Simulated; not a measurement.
# Timings for C2H10AsIn: HF and r²SCAN

C2H10AsIn (SMILES C[CH2][InH2-][AsH3+]) has 14 atoms, and is taken here as neutral and with spin multiplicity 1. A run at the r²SCAN-D4/def2-SVP level (136 basis functions) finished in 3.9 s, on 2 threads of an Arm Neoverse V1.

Neighbour distances include: In–As 2.94 Å, In–C 2.23 Å, C–C 1.53 Å, In–H 1.73 to 1.75 Å. Single points, run with an electronic-structure code. Each one ran with 2 threads of an Arm Neoverse V1.
- r²SCAN-D4 (def2-SVP, 136 functions; no search from other starts; core potential): 3.9 s; energy −2507.85206 hartree, HOMO–LUMO gap 4.57 eV
- HF (STO-3G, 65 functions): 0.82 s; energy −7972.77604 hartree

No ratio is drawn from the two times, since the runs differ in settings.

The r²SCAN-D4/def2-SVP run was launched with `dft run input.yaml --threads 2 --pin off --max-ram 6090MiB --events-out events.jsonl --progress --plain --runs-dir runs`.

Times are wall-clock times, each measured once on a host shared with other jobs, which makes it rough. The program was a development build of December 2026, and later builds may differ in speed. Unless noted, its times include a search for a lower state from other starts. Results belong to these settings; their convergence is not shown here.
